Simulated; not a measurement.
# C5B: results and run times by method

C5B has 6 atoms, and is taken here with a charge of −1 and with spin multiplicity 1. A run at the PBE0-D4/def2-TZVPD level (222 basis functions) took 1.5 s, on 4 threads of an Intel Xeon Platinum 8488C (Sapphire Rapids).

Neighbour distances: C–C 1.30 to 1.39 Å, B–C 1.49 to 1.83 Å. Single points, run with an electronic-structure code. Settings: def2-TZVPD (222 functions); no search from other starts. Hardware for each run: 4 threads of an Intel Xeon Platinum 8488C (Sapphire Rapids).
- LDA (started from an earlier run): 0.70 s; energy −213.22202 hartree, HOMO–LUMO gap 1.55 eV
- PBE-D4 (started from an earlier run): 1.1 s; energy −214.96155 hartree, HOMO–LUMO gap 1.47 eV
- PBE0-D4: 1.5 s; energy −214.95493 hartree, HOMO–LUMO gap 3.13 eV

No ratio to PBE-D4 is drawn for PBE0-D4, since the runs differ in settings.

The PBE0-D4 run was launched with `dft run in.yaml --threads 4 --pin off --events-out ev --progress --plain --max-ram 4787MiB`.

Each time is the wall time of a single run on a host shared with other jobs, which makes it rough. The times of the program are those of a development build of December 2026. The results hold for the settings shown, and need not be converged.
